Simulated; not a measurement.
# The cost of calculations on CH3BrSi2

CH3BrSi2 (SMILES [Si]=C[SiH2]Br) has 7 atoms, and is taken here as neutral and with spin multiplicity 1. A run at the r²SCAN-D4/def2-SVP level (97 basis functions) finished in 5.7 s, on 1 thread of an AMD EPYC (Zen 3). Every run below took under ten seconds.

Neighbour distances: Si–Br 2.25 Å, Si–C 1.77 to 1.85 Å, Si–H 1.47 Å, C–H 1.09 Å. Single points, run with an electronic-structure code. Each one ran with 1 thread of an AMD EPYC (Zen 3).
- r²SCAN-D4 (def2-SVP, 97 functions; no search from other starts): 5.7 s; energy −3192.40802 hartree, HOMO–LUMO gap 2.35 eV
- HF (STO-3G, 44 functions): 0.98 s; energy −3154.95975 hartree

No ratio is drawn from the two times, since the runs differ in settings.

The r²SCAN-D4/def2-SVP run was launched with `dft run input.yaml --threads 1 --pin off --max-ram 2610MiB --events-out events.jsonl --progress --plain --runs-dir runs`.

Times are wall-clock times, each measured once on a host shared with other jobs, which makes it rough. The program was a development build of December 2026, and later builds may differ in speed. Unless noted, its times include a search for a lower state from other starts. The results hold for the settings shown, and need not be converged.
